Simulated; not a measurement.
# How long does r²SCAN take for CH3FKSi?

CH3FKSi (SMILES C[Si](F)[K]) has 7 atoms, and is taken here as neutral and with spin multiplicity 2. A run at the r²SCAN-D4/def2-SVP level (85 basis functions) needed 4.2 s, on 2 threads of an Arm Neoverse V1.

Neighbour distances: K–Si 3.13 Å, Si–F 1.68 Å, Si–C 1.91 Å, C–H 1.09 Å. Single points, computed with an electronic-structure code. Settings: unrestricted. Hardware for each run: 2 threads of an Arm Neoverse V1.
- r²SCAN-D4 (def2-SVP, 85 functions; no search from other starts): 4.2 s; energy −1028.78099 hartree
- HF (STO-3G, 35 functions): 0.24 s; energy −1015.86706 hartree

No cost ratio is given, since the runs differ in settings.

The r²SCAN-D4/def2-SVP run was launched with `dft run input.yaml --threads 2 --pin off --max-ram 4350MiB --events-out events.jsonl --progress --plain --runs-dir runs`.

Times are wall-clock times, each measured once on a shared host, where other jobs can slow it. The program was a development build of December 2026, and later builds may differ in speed. Unless noted, its times include a search for a lower state from other starts. The results hold for the settings shown, and need not be converged.
